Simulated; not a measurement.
# How long does CCSD(T) take for CH6SeSn?

CH6SeSn (SMILES [CH3][SnH2][SeH]) has 9 atoms, and is taken here as neutral and with spin multiplicity 3, which need not be its ground state. A run at the CCSD(T)/def2-SVP level (102 basis functions) needed 7.0 min, on 1 thread of an Arm Neoverse V1. Every run below took under ten minutes.

Neighbour distances include: Sn–Se 2.54 Å, Sn–C 2.14 Å, Sn–H 1.71 Å, Se–H 1.47 Å. Single points, computed with an electronic-structure code. Settings: def2-SVP (102 functions); unrestricted; core potential. Each run used 1 thread of an Arm Neoverse V1.

| Method | Energy (hartree) | Correlation energy (hartree) | Wall time | Notes |
| --- | --- | --- | --- | --- |
| PBE | −2656.64413 | – | 25 s |  |
| revPBE | −2656.90997 | – | 27 s |  |
| r²SCAN | −2657.11978 | – | 68 s |  |
| HF | −2654.05463 | – | 32 s |  |
| PBE0 | −2656.74097 | – | 54 s |  |
| MP2 | −2654.54690 | −0.49228 | 24 s | 14 frozen orbitals |
| CCSD(T) | −2654.60618 | −0.55156 | 7.0 min | 14 frozen orbitals |

No ratio to PBE is drawn for the higher levels, because of different settings or searches for a lower state. MP2 gives 89 % of the correlation energy of CCSD(T).

The CCSD(T) run was launched with `dft run run.yaml --threads 1 --pin off --max-ram 2610MiB --events-out events.jsonl --progress --plain --runs-dir runs`.

Each time is the wall time of a single run on a host shared with other jobs, which makes it rough. The program was a development build of December 2026, and later builds may differ in speed. Unless noted, its times include a search for a lower state from other starts. The results hold for the settings shown, and need not be converged.
